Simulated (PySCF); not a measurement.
The cost of calculations on C7H5NO2

C7H5NO2 (SMILES C#Cc1cc(O)cc[n+]1[O-]) has 15 atoms, and is taken here as neutral and with spin multiplicity 1. An NMR calculation at the PBE0/pcSseg-1 level (195 basis functions) took 26 s in PySCF, on 1 thread of an Arm Neoverse V1. Every run below took under a minute.

Neighbour distances include: N–O 1.26 Å, C–O 1.35 Å, C–N 1.35 to 1.37 Å, C–C 1.20 to 1.41 Å. NMR calculations, computed with PySCF 2.14.0 (with in-house routines). Settings: pcSseg-1 (195 functions); density fitting. Each one ran with 1 thread of an Arm Neoverse V1.

Method  Mean C shielding (ppm)  Mean H shielding (ppm)  HOMO–LUMO gap (eV)  Wall time  Notes
OLYP    66.3                    25.46                   2.77                22 s       continuum solvent, water
PBE0    64.4                    25.89                   4.38                26 s

No ratio is drawn from the two times, since the runs differ in settings.

Times are wall-clock times, each measured once on a shared host, where other jobs can slow it. Results belong to these settings; their convergence is not shown here.
